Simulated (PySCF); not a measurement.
Timings for ReN2H2Cl3: PBE, TPSSh and more

ReN2H2Cl3 has 8 atoms, and is taken here as neutral and with spin multiplicity 1. A run at the TPSSh level (124 basis functions) took 12 s in PySCF, on 2 threads of an Arm Neoverse V1, building on an earlier run. Every run below took under a minute.

Neighbour distances: Re–Cl 2.35 to 2.37 Å, Re–N 1.72 to 1.74 Å, N–H 1.02 Å. Single points with forces, computed with PySCF 2.14.0. Settings: Re def2-SVP with ECP60, N def2-SVP, H def2-SVP, Cl def2-SVP (124 functions); density fitting; started from an earlier run. Each one ran with 2 threads of an Arm Neoverse V1.

Method  Energy (hartree)  HOMO–LUMO gap (eV)  Dipole (D)  Wall time
PBE     −1568.57783       1.99                4.54        9.5 s
r²SCAN  −1569.10854       2.24                4.83        13 s
HF      −1565.55298       10.28               5.81        4.8 s
TPSSh   −1569.24220       2.87                4.89        12 s

No ratio to PBE is drawn for r²SCAN or TPSSh, because of a start from an earlier run.

The TPSSh run was launched with:
    OMP_NUM_THREADS=2 python run.py

Times are wall-clock times, each measured once on a shared host, where other jobs can slow it. The results hold for the settings shown, and need not be converged.
